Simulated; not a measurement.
# What HF and r²SCAN cost for CH6NOSb

CH6NOSb has 10 atoms, and is taken here as neutral and with spin multiplicity 1. A run at the r²SCAN-D4/def2-SVP level (98 basis functions) needed 1.0 s, on 2 threads of an Intel Xeon 6975P-C (Granite Rapids).

Neighbour distances include: Sb–O 2.04 Å, Sb–N 2.57 Å, C–O 1.38 Å, N–H 1.01 Å. Single points, run with an electronic-structure code. Each one ran with 2 threads of an Intel Xeon 6975P-C (Granite Rapids).

| Method | Basis | Energy (hartree) | HOMO–LUMO gap (eV) | Wall time | Notes |
| --- | --- | --- | --- | --- | --- |
| r²SCAN-D4 | def2-SVP (98 functions) | −411.76618 | 1.04 | 1.0 s | no search from other starts; core potential |
| HF | STO-3G (48 functions) | −6419.76738 | – | 0.32 s |  |

No cost ratio is given, since the runs differ in settings.

The r²SCAN-D4/def2-SVP run was launched with `dft run input.yaml --threads 2 --pin off --max-ram 4350MiB --events-out events.jsonl --progress --plain --runs-dir runs`.

Each time is the wall time of a single run on a shared host, where other jobs can slow it. The times of the program are those of a development build of December 2026. Unless noted, its times include a search for a lower state from other starts. The results hold for the settings shown, and need not be converged.
